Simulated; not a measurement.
# InSi2NH6Cl2: results and run times by method

InSi2NH6Cl2 (SMILES [SiH3][N]([SiH3])[In]([Cl])[Cl]) has 12 atoms, and is taken here as neutral and with spin multiplicity 1. A run at the CCSD(T)/def2-TZVPP level (333 basis functions) needed 9.0 s, on one NVIDIA H100 GPU and 2 threads of an AMD EPYC 7R13 (Zen 3). Every run below took under ten seconds.

Neighbour distances: In–Cl 2.30 Å, In–N 2.01 Å, Si–N 1.74 Å, Si–H 1.49 Å. Single points, run with an electronic-structure code. Settings: core potential. Hardware for each run: one NVIDIA H100 GPU and 2 threads of an AMD EPYC 7R13 (Zen 3).

| Method | Basis | Energy (hartree) | Correlation energy (hartree) | HOMO–LUMO gap (eV) | Dipole (D) | Wall time | Notes |
| --- | --- | --- | --- | --- | --- | --- | --- |
| LDA | def2-TZVPP (333 functions) | −1741.99890 | – | 3.21 | – | 2.3 s |  |
| BLYP-D4 | def2-TZVPP (333 functions) | −1748.04295 | – | 3.36 | – | 2.6 s |  |
| B97M-V | def2-TZVPP (333 functions) | −1747.71287 | – | 3.93 | – | 4.7 s |  |
| r²SCAN-D4 | def2-TZVPP (333 functions) | −1748.03419 | – | 3.89 | 1.45 | 3.4 s | also forces |
| CAM-B3LYP-D4 | def2-TZVPP (333 functions) | −1748.10981 | – | 7.90 | – | 4.6 s |  |
| HSE06-D4 | def2-TZVPP (333 functions) | −1747.46496 | – | 4.79 | – | 3.2 s |  |
| PBE0-D4 | def2-TZVPP (333 functions) | −1747.49853 | – | 5.56 | – | 3.4 s |  |
| B2PLYP | def2-TZVPP (333 functions) | −1747.34521 | – | – | – | 3.6 s | 25 frozen orbitals |
| MP2 | def2-QZVPP (599 functions) | −1745.68532 | −1.37626 | – | – | 4.4 s | 25 frozen orbitals |
| RPA@PBE | def2-TZVPP (333 functions) | −1745.99653 | −1.83299 | – | – | 5.5 s | 25 frozen orbitals |
| CCSD(T) | def2-TZVPP (333 functions) | −1745.48400 | −1.22349 | – | – | 9.0 s | 25 frozen orbitals |

No ratio to LDA/def2-TZVPP is drawn for the higher levels, because of different settings or a GPU on a shared host.

The CCSD(T)/def2-TZVPP run was launched with `dft run in.yaml --threads 2 --pin off --events-out ev --progress --plain --max-ram 22528MiB --backend cuda --devices 0, --max-vram 18GiB`.

Each time is the wall time of a single run on a host shared with other jobs, which makes it rough. Other jobs may have used the GPU too. The program was a development build of December 2026, and later builds may differ in speed. Unless noted, its times include a search for a lower state from other starts. The results hold for the settings shown, and need not be converged.
